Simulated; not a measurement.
How long does CCSD(T) take for C2H6N?

C2H6N (SMILES [CH2]NC) has 9 atoms, and is taken here as neutral and with spin multiplicity 2. A run at the CCSD(T)/def2-SVP level (72 basis functions) took 10 s, on 1 thread of an Intel Xeon Platinum 8259CL (Cascade Lake). Every run below took under a minute.

Neighbour distances: C–N 1.38 to 1.44 Å, N–H 1.01 Å, C–H 1.09 to 1.11 Å. Single points, computed with an electronic-structure code. Settings: unrestricted. Each one ran with 1 thread of an Intel Xeon Platinum 8259CL (Cascade Lake).

Method   Basis                       Energy (hartree)  Correlation energy (hartree)  Wall time  Notes
MP2      def2-TZVPP (177 functions)  −134.21526        −0.54183                      5.4 s      3 frozen orbitals
CCSD(T)  def2-SVP (72 functions)     −134.01490        −0.49217                      10 s       3 frozen orbitals

No cost ratio is given, since the runs differ in settings.

Neighbour distances at the start: C–N 1.41 Å, N–H 1.04 Å, C–H 1.09 to 1.10 Å. Geometry optimisation, computed with an electronic-structure code. Settings: def2-SVP (72 functions); unrestricted. PBE0 took 26 s on 2 threads of an Arm Neoverse V1. Result: energy −134.24624 hartree, dipole 1.24 D.

Another geometry was used too. Neighbour distances: C–N 1.39 to 1.44 Å, N–H 1.01 Å, C–H 1.07 to 1.10 Å. Single point, computed with an electronic-structure code. Settings: def2-SVP (72 functions); unrestricted; no search from other starts. r²SCAN-D4 took 3.3 s on 1 thread of an Intel Xeon Platinum 8259CL (Cascade Lake). Result: energy −134.32284 hartree.

The CCSD(T)/def2-SVP run was launched with:
    dft run input.yaml --threads 1 --pin off --max-ram 2610MiB --events-out events.jsonl --progress --plain --runs-dir runs

Each time is the wall time of a single run on a host shared with other jobs, which makes it rough. The times of the program are those of a development build of December 2026. Unless noted, its times include a search for a lower state from other starts. The results hold for the settings shown, and need not be converged.
